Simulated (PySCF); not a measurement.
# What RPA@PBE and G₀W₀@PBE0 cost for GaHOBrF

The system is GaHOBrF in a periodic box. A run at the G₀W₀@PBE0 level (5 atoms, 1×1×1 k mesh) took 26 s in PySCF, on 2 threads of an Intel Xeon Platinum 8259CL (Cascade Lake), building on an earlier run. Every run below took under a minute.

Cell: 5 atoms, edges of 11.000, 13.000 and 13.000 Å, angles of 90°. Single points, computed with PySCF 2.14.0. Settings: Gaussian basis def2-svp (all-electron); a 1×1×1 k mesh; no spin polarisation; integrals read from an earlier run. Each one ran with 2 threads of an Intel Xeon Platinum 8259CL (Cascade Lake).

| Method | Gap (eV) | Correlation energy (eV/atom) | Wall time | Notes |
| --- | --- | --- | --- | --- |
| RPA@PBE | – | −6.174 | 46 s | 20 frozen bands; time includes a second solve with a finite-size correction |
| G₀W₀@PBE0 | 11.65 | – | 26 s | 20 frozen bands |

No ratio is drawn from the two times, because of a start from an earlier run. The 11.65 eV of G₀W₀@PBE0 is a quasiparticle gap; its starting point has 7.37 eV.

The G₀W₀@PBE0 run was launched with `OMP_NUM_THREADS=2 python -u run.py > log`.

Each time is the wall time of a single run on a host shared with other jobs, which makes it rough. Gaps lie between the cell's highest filled and lowest empty level on the k mesh. Results belong to these settings; their convergence is not shown here.
